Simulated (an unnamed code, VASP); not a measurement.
# Na: results and run times by method

The system is a crystal of composition Na. A run at the HSE06 level (2 atoms, 5×5×3 k mesh) needed 3.1 min in VASP, with 1 MPI rank on an Intel Xeon 6975P-C (Granite Rapids).

Cell: 2 atoms, space group P6_3/mmc, edges of 3.767, 3.767 and 6.154 Å, angles of 90°, 90° and 120°, 37.81 Å³ per atom. Single points with forces and stress, run with VASP 6.6.1. Settings: plane waves to 520 eV with PAW (Na_pv); no spin polarisation.

| Method | k mesh | Gap (eV) | Pressure (GPa) | Wall time | Hardware | Notes |
| --- | --- | --- | --- | --- | --- | --- |
| PBE | 7×7×4 | none | −0.2 | 16 s | 1 MPI rank, Intel Xeon 6975P-C (Granite Rapids) | also fields on a grid |
| r²SCAN | 5×5×3 | none | 0.0 | 44 s | 1 MPI rank, AMD EPYC 7R13 (Zen 3) | also fields on a grid |
| HSE06 | 5×5×3 | none | −0.1 | 3.1 min | 1 MPI rank, Intel Xeon 6975P-C (Granite Rapids) |  |
| PBE0 | 5×5×3 | none | −0.1 | 3.4 min | 1 MPI rank, Intel Xeon 6975P-C (Granite Rapids) |  |

No ratio to PBE is drawn for r²SCAN, HSE06 or PBE0, since the runs differ in hardware or settings. The times of r²SCAN, HSE06 and PBE0 include a first step with PBE, which took 4.9 s, 3.1 s and 3.2 s.

The starting cell is the same as above. Relaxations of cell and atoms, computed with the unnamed code. Further output: fields on a grid. Settings: no spin polarisation.

| Method | Basis | k mesh | Relaxed volume (Å³/atom) | Gap (eV) |
| --- | --- | --- | --- | --- |
| PBEsol | PAW, 420 eV | 15×15×8 | 36.32 | none |
| r²SCAN | PAW, 500 eV | 12×12×8 | 37.72 | none |

Each step of the HSE06 run was launched with `mpirun -np 1 vasp_std > vasp.out`.

Each time is the wall time of a single run on a shared host, where other jobs can slow it. Results belong to these settings; their convergence is not shown here.
